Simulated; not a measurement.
The cost of calculations on C10H10Ru

C10H10Ru has 21 atoms, and is taken here as neutral and with spin multiplicity 1. A run at the RPA@PBE/def2-SVP level (221 basis functions) took 11 s, on 4 threads of an Intel Xeon Platinum 8488C (Sapphire Rapids), building on an earlier run. Every run below took under a minute.

Neighbour distances: Ru–C 2.18 Å, C–C 1.44 Å, C–H 1.10 Å. Single points, computed with an electronic-structure code. Settings: no search from other starts; started from an earlier run. Each run used 4 threads of an Intel Xeon Platinum 8488C (Sapphire Rapids).

Method     Basis                      Energy (hartree)  Correlation energy (hartree)  HOMO–LUMO gap (eV)  Wall time  Notes
PBE-D4     def2-SVP (221 functions)   −481.31235        –                             3.97                3.2 s      core potential
r²SCAN-D4  def2-TZVP (410 functions)  −482.01998        –                             4.34                14 s       core potential; also forces
HF         STO-3G (87 functions)      −4777.59652       –                             14.37               2.5 s
PBE0-D4    def2-SVP (221 functions)   −481.30779        –                             6.43                5.5 s      core potential
ωB97M-V    def2-TZVP (410 functions)  −481.94504        –                             10.24               33 s       core potential
B2PLYP     def2-TZVP (410 functions)  −481.71210        –                             –                   25 s       10 frozen orbitals; core potential
MP2        def2-SVP (221 functions)   −480.13068        −1.83019                      –                   5.5 s      10 frozen orbitals; core potential
RPA@PBE    def2-SVP (221 functions)   −480.89086        −2.69544                      –                   11 s       10 frozen orbitals; core potential

No ratio to PBE-D4/def2-SVP is drawn for the higher levels, because of different settings or a start from an earlier run.

The RPA@PBE/def2-SVP run was launched with:
    dft run in.yaml --threads 4 --pin off --events-out ev --progress --plain --max-ram 9574MiB

Times are wall-clock times, each measured once on a shared host, where other jobs can slow it. The times of the program are those of a development build of December 2026. The results hold for the settings shown, and need not be converged.
